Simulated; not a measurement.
# How long does CCSD(T) take for C4H7BOSi?

C4H7BOSi (SMILES OB1C=CC=C1[SiH3]) has 14 atoms, and is taken here as neutral and with spin multiplicity 3, which need not be its ground state. A run at the CCSD(T)/def2-SVP level (137 basis functions) finished in 71 s, on 2 threads of an Intel Xeon 6975P-C (Granite Rapids). Every run below took under five minutes.

Neighbour distances include: Si–C 1.86 Å, B–O 1.37 Å, C–C 1.39 to 1.46 Å, B–C 1.55 to 1.56 Å. Single points, computed with an electronic-structure code. Settings: unrestricted. Each run used 2 threads of an Intel Xeon 6975P-C (Granite Rapids).
- MP2 (def2-TZVPP, 326 functions; 11 frozen orbitals): 36 s; energy −545.16897 hartree, correlation energy −1.04270 hartree
- CCSD(T) (def2-SVP, 137 functions; 11 frozen orbitals): 71 s; energy −544.68302 hartree, correlation energy −0.94566 hartree

No cost ratio is given, since the runs differ in settings.

The CCSD(T)/def2-SVP run was launched with `dft run input.yaml --threads 2 --pin off --max-ram 5220MiB --events-out events.jsonl --progress --plain --runs-dir runs`.

Times are wall-clock times, each measured once on a host shared with other jobs, which makes it rough. The program was a development build of December 2026, and later builds may differ in speed. Unless noted, its times include a search for a lower state from other starts. Results belong to these settings; their convergence is not shown here.
